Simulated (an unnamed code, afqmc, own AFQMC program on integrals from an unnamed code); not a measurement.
The cost of calculations on H2O2

H2O2 has 4 atoms, and is taken here as neutral and with spin multiplicity 3, which need not be its ground state. A run at the CCSDT(Q)/cc-pVTZ level (88 basis functions) finished in 38 s in the unnamed code, on one NVIDIA H100 GPU and 2 threads of an AMD EPYC 7R13 (Zen 3).

Neighbour distances: O–H 0.96 to 1.20 Å. No bond of normal length joins H2O and O, which come within 1.32 Å. The geometry need not be a minimum. Single points, run with the unnamed code.

Method          Basis                       Energy (hartree)  Correlation energy (hartree)  Wall time  Hardware                                            Notes
PBE             cc-pVTZ (88 functions)      −151.37284        –                             6.5 s      1 × NVIDIA H100 + 2 threads, AMD EPYC 7R13 (Zen 3)  unrestricted
r²SCAN          cc-pVTZ (88 functions)      −151.45488        –                             8.5 s      1 × NVIDIA H100 + 2 threads, AMD EPYC 7R13 (Zen 3)  unrestricted
HF              cc-pVTZ (88 functions)      −150.80520        –                             3.3 s      1 thread, AMD EPYC 7R13 (Zen 3)                     unrestricted
B3LYP           cc-pVTZ (88 functions)      −151.52914        –                             6.0 s      1 × NVIDIA H100 + 2 threads, AMD EPYC 7R13 (Zen 3)  unrestricted
PBE0            cc-pVTZ (88 functions)      −151.36220        –                             7.0 s      1 × NVIDIA H100 + 2 threads, AMD EPYC 7R13 (Zen 3)  unrestricted
ωB97M-V         cc-pVTZ (88 functions)      −151.46642        –                             4.4 s      1 × NVIDIA H100 + 2 threads, AMD EPYC 7R13 (Zen 3)  unrestricted
B2PLYP          cc-pVTZ (88 functions)      −151.42236        –                             5.5 s      1 × NVIDIA H100 + 2 threads, AMD EPYC 7R13 (Zen 3)  2 frozen orbitals; unrestricted
MP2             cc-pVDZ (38 functions)      −151.07031        −0.31611                      0.75 s     1 thread, AMD EPYC 7R43 (Zen 3)                     2 frozen orbitals; unrestricted; density fitting
RPA@PBE         cc-pVTZ (88 functions)      −151.50363        −0.78762                      10 s       1 × NVIDIA H100 + 2 threads, AMD EPYC 7R13 (Zen 3)  2 frozen orbitals; unrestricted
SC-NEVPT2(4,4)  cc-pVTZ (88 functions)      −151.22150        –                             6.0 s      1 × NVIDIA H100 + 2 threads, AMD EPYC 7R13 (Zen 3)  frozen core; restricted open-shell
CCSD(T)         cc-pVTZ (88 functions)      −151.26561        −0.46289                      12 s       1 × NVIDIA H100 + 2 threads, AMD EPYC 7R13 (Zen 3)  2 frozen orbitals; unrestricted
CCSD(T)         def2-QZVPP (174 functions)  −151.31517        −0.49678                      47 s       1 × NVIDIA H100 + 1 thread, AMD EPYC 7R13 (Zen 3)   2 frozen orbitals; unrestricted
CCSDT           6-31G* (34 functions)       −151.06174        −0.33249                      19 s       1 thread, AMD EPYC 7R43 (Zen 3)                     2 frozen orbitals; unrestricted
CCSDT(Q)        cc-pVTZ (88 functions)      −151.26740        −0.46468                      38 s       1 × NVIDIA H100 + 2 threads, AMD EPYC 7R13 (Zen 3)  2 frozen orbitals; unrestricted

No ratio to PBE/cc-pVTZ is drawn for the higher levels, because of different hardware or settings or searches for a lower state. Some correlated runs don't start from the lowest Hartree–Fock determinant. CCSDT(Q)/cc-pVTZ lies 1.79 millihartree below CCSD(T)/cc-pVTZ.

The geometry is the same as above. Single point, run with afqmc (an in-house AFQMC program). Settings: cc-pVTZ (88 functions); unrestricted; 14 correlated electrons; integrals made beforehand; AFQMC/CISD (phaseless, with the CISD trial state; statistical error 0.18 millihartree). Result: energy −151.26551 hartree.

The CCSDT(Q)/cc-pVTZ run was launched with:
    dft run in.yaml --threads 2 --pin off --events-out ev --progress --plain --max-ram 24576MiB --backend cuda --devices 0, --max-vram 18GiB

Times are wall-clock times, each measured once on a shared host, where other jobs can slow it. Other jobs may have used the GPU too. The unnamed code was a development build of December 2026, and later builds may differ in speed. Unless noted, its times include a search for a lower state from other starts. The results hold for the settings shown, and need not be converged.
